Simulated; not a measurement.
# What HF and r²SCAN cost for C5H9BrO

C5H9BrO (SMILES CC1(C)OCC1Br) has 16 atoms, and is taken here as neutral and with spin multiplicity 1. A run at the r²SCAN-D4/def2-SVP level (161 basis functions) took 2.2 s, on 4 threads of an Arm Neoverse V2.

Neighbour distances: C–Br 1.94 Å, C–O 1.42 to 1.45 Å, C–C 1.52 to 1.54 Å, C–H 1.09 Å. Single points, computed with an electronic-structure code. Each one ran with 4 threads of an Arm Neoverse V2.
- r²SCAN-D4 (def2-SVP, 161 functions; no search from other starts): 2.2 s; energy −2844.62407 hartree
- HF (STO-3G, 57 functions): 0.22 s; energy −2810.78917 hartree

No cost ratio is given, since the runs differ in settings.

The r²SCAN-D4/def2-SVP run was launched with `dft run input.yaml --threads 4 --pin off --max-ram 7830MiB --events-out events.jsonl --progress --plain --runs-dir runs`.

Times are wall-clock times, each measured once on a host shared with other jobs, which makes it rough. The program was a development build of December 2026, and later builds may differ in speed. Unless noted, its times include a search for a lower state from other starts. Results belong to these settings; their convergence is not shown here.
